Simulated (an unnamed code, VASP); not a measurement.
# How long does r²SCAN take for MgRh2Ga?

The system is a crystal of composition MgRh2Ga. A relaxation of cell and atoms at the r²SCAN level (4 atoms, 14×14×14 k mesh) took 2.3 min in the unnamed code, on 1 thread of an Arm Neoverse V1.

Starting cell: 4 atoms, space group Fm-3m, edges of 4.326 Å, angles of 60°, 14.31 Å³ per atom. Relaxation of cell and atoms, run with the unnamed code. Settings: plane waves to 500 eV with PAW; a 14×14×14 k mesh; no spin polarisation. r²SCAN took 2.3 min on 1 thread of an Arm Neoverse V1. Result: relaxed volume 13.87 Å³/atom, no gap.

The cell is the same as at the start above. Single point, computed with VASP 6.6.1. Settings: plane waves to 600 eV with PAW (Ga_d, Mg, Rh_pv); a 6×6×6 k mesh; no spin polarisation; PBE. Result: no gap, pressure 0.0 GPa.

The r²SCAN run was launched with `dft run input.yaml --threads 1 --pin off --max-ram 2560MiB --backend cpu --events-out ev --progress --plain --runs-dir out`.

Times are wall-clock times, each measured once on a shared host, where other jobs can slow it. The times of the unnamed code are those of a development build of December 2026. The results hold for the settings shown, and need not be converged.
